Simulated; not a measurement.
# The cost of calculations on BaCa2Te3

The system is a crystal of composition BaCa2Te3. A run at the r²SCAN level (6 atoms, 8×8×8 k mesh) took 21 s, on 2 threads of an Intel Xeon 6975P-C (Granite Rapids).

Cell: 6 atoms, space group I4/mmm, edges of 10.428 Å, angles of 153.8°, 153.8° and 37.3°, 36.70 Å³ per atom. Single points with forces, stress and bands on a path, computed with an electronic-structure code. Settings: an 8×8×8 k mesh; no spin polarisation. Each run used 2 threads of an Intel Xeon 6975P-C (Granite Rapids).

| Method | Basis | Gap (eV) | Pressure (GPa) | Largest force (eV/Å) | Wall time |
| --- | --- | --- | --- | --- | --- |
| PBE | PAW, 420 eV | 1.54 | 0.1 | 0.006 | 11 s |
| r²SCAN | PAW, 500 eV | 1.92 | 0.0 | 0.003 | 21 s |

No cost ratio is given, since the runs differ in settings.

The r²SCAN run was launched with `dft run input.yaml --threads 2 --pin off --max-ram 3686MiB --backend cpu --events-out ev --progress --plain --runs-dir out`.

Each time is the wall time of a single run on a shared host, where other jobs can slow it. The times of the program are those of a development build of December 2026. Gaps are read on the k mesh, which can miss the band edges. Results belong to these settings; their convergence is not shown here.
